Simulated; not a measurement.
# How long does r²SCAN take for YCo3N4?

The system is a crystal of composition YCo3N4. A run at the r²SCAN level (8 atoms, 12×12×4 k mesh) needed 55 s, on 1 thread of an Intel Xeon 6975P-C (Granite Rapids). Every run below took under five minutes.

Starting cell: 8 atoms, space group P3m1, edges of 3.180, 3.180 and 10.011 Å, angles of 90°, 90° and 120°, 10.96 Å³ per atom. Relaxation of cell and atoms, computed with an electronic-structure code. Settings: plane waves to 420 eV with PAW; a 12×12×4 k mesh; no spin polarisation. PBE took 3.2 min on 1 thread of an Intel Xeon 6975P-C (Granite Rapids). Result: relaxed volume 10.94 Å³/atom, no gap.

Another cell: 8 atoms, space group P3m1, edges of 3.210, 3.210 and 9.815 Å, angles of 90°, 90° and 120°, 10.94 Å³ per atom. Single point with forces and stress, computed with an electronic-structure code. Settings: plane waves to 500 eV with PAW; a 12×12×4 k mesh; no spin polarisation. r²SCAN took 55 s on 1 thread of an Intel Xeon 6975P-C (Granite Rapids). Result: no gap, pressure −4.1 GPa, largest force 0.157 eV/Å.

The r²SCAN run was launched with `dft run input.yaml --threads 1 --pin off --max-ram 2560MiB --backend cpu --events-out ev --progress --plain --runs-dir out`.

Each time is the wall time of a single run on a host shared with other jobs, which makes it rough. The program was a development build of December 2026, and later builds may differ in speed. The results hold for the settings shown, and need not be converged.
